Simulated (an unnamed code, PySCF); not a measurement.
# How long does PBE0 take for NaClF?

NaClF has 3 atoms, and is taken here with a charge of +1 and with spin multiplicity 1. A run at the PBE0-D4/def2-SVPD level (68 basis functions) finished in 1.7 s in the unnamed code, on 1 thread of an Arm Neoverse V2.

Neighbour distances: Cl–F 1.67 Å, Na–F 2.18 Å. Single point, run with PySCF 2.14.0 (with in-house routines). Settings: def2-TZVP (100 functions); density fitting; ωB97X-D3(BJ) on 1 thread of an Arm Neoverse V2. Result: energy −722.13520 hartree, HOMO–LUMO gap 10.78 eV.

Another geometry was used too. Neighbour distances: Cl–F 1.56 Å, Na–F 2.07 Å. Single point with forces, run with the unnamed code. Settings: def2-SVPD (68 functions). PBE0-D4 took 1.7 s on 1 thread of an Arm Neoverse V2. Result: energy −721.42628 hartree.

The PBE0-D4/def2-SVPD run was launched with `dft run input.yaml --threads 1 --pin off --max-ram 2560MiB --backend cpu --events-out ev --progress --plain --runs-dir out`.

Times are wall-clock times, each measured once on a shared host, where other jobs can slow it. The unnamed code was a development build of December 2026, and later builds may differ in speed. Unless noted, its times include a search for a lower state from other starts. Results belong to these settings; their convergence is not shown here.
